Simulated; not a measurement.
# WNCl3 at 3 levels of theory: results, times and hardware

WNCl3 has 5 atoms, and is taken here with a charge of +1 and with spin multiplicity 2. A run at the PBE0-D4/def2-TZVP level (182 basis functions) finished in 18 s, on 4 threads of an Arm Neoverse V2, building on an earlier run. Every run below took under a minute.

Neighbour distances: W–Cl 2.26 Å, W–N 1.65 Å. Single points, computed with an electronic-structure code. Settings: def2-TZVP (182 functions); unrestricted; no search from other starts; core potential; started from an earlier run. Each run used 4 threads of an Arm Neoverse V2.

| Method | Energy (hartree) | Wall time |
| --- | --- | --- |
| PBE-D4 | −1501.75121 | 4.7 s |
| r²SCAN-D4 | −1502.23171 | 27 s |
| PBE0-D4 | −1501.76986 | 18 s |

No ratio to PBE-D4 is drawn for r²SCAN-D4 or PBE0-D4, because of a start from an earlier run.

The PBE0-D4 run was launched with `dft run in.yaml --threads 4 --pin off --events-out ev --progress --plain --max-ram 3916MiB`.

Each time is the wall time of a single run on a shared host, where other jobs can slow it. The program was a development build of December 2026, and later builds may differ in speed. Results belong to these settings; their convergence is not shown here.
